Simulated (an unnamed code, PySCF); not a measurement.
# Timings for C4H8F2: CCSD(T) and more

C4H8F2 (SMILES CC(C)(F)CF) has 14 atoms, and is taken here as neutral and with spin multiplicity 1. A run at the CCSD(T)/def2-SVP level (124 basis functions) needed 28 s in the unnamed code, on 2 threads of an Intel Xeon at 2.7 GHz.

Neighbour distances: C–F 1.37 to 1.40 Å, C–C 1.52 to 1.54 Å, C–H 1.09 Å. NMR calculations, run with PySCF 2.14.0 (with in-house routines). Settings: pcSseg-1 (142 functions); density fitting. Hardware for each run: 1 thread of an Arm Neoverse N1.

| Method | Mean C shielding (ppm) | Mean H shielding (ppm) | HOMO–LUMO gap (eV) | Notes |
| --- | --- | --- | --- | --- |
| BLYP | 115.4 | 29.56 | 7.89 |  |
| PBE0 | 127.4 | 29.49 | 10.50 | also field gradients and fields on a grid |

Another geometry was used too. Neighbour distances: C–F 1.39 to 1.41 Å, C–C 1.52 to 1.54 Å, C–H 1.11 Å. Single points, run with the unnamed code. Hardware for each run: 2 threads of an Intel Xeon at 2.7 GHz.

| Method | Basis | Energy (hartree) | Correlation energy (hartree) | Wall time | Notes |
| --- | --- | --- | --- | --- | --- |
| MP2 | def2-TZVPP (298 functions) | −356.34692 | −1.19219 | 12 s | 6 frozen orbitals |
| CCSD(T) | def2-SVP (124 functions) | −355.75285 | −1.01898 | 28 s | 6 frozen orbitals |

No cost ratio is given, since the runs differ in settings.

Neighbour distances: C–F 1.37 to 1.40 Å, C–C 1.52 to 1.54 Å, C–H 1.09 Å. Single point, computed with the unnamed code. Settings: def2-SVP (124 functions); no search from other starts. r²SCAN-D4 took 2.0 s on 2 threads of an Intel Xeon at 2.7 GHz. Result: energy −356.47430 hartree.

The CCSD(T)/def2-SVP run was launched with `dft run input.yaml --threads 2 --pin off --max-ram 4350MiB --events-out events.jsonl --progress --plain --runs-dir runs`.

Each time is the wall time of a single run on a host shared with other jobs, which makes it rough. The unnamed code was a development build of December 2026, and later builds may differ in speed. Unless noted, its times include a search for a lower state from other starts. Results belong to these settings; their convergence is not shown here.
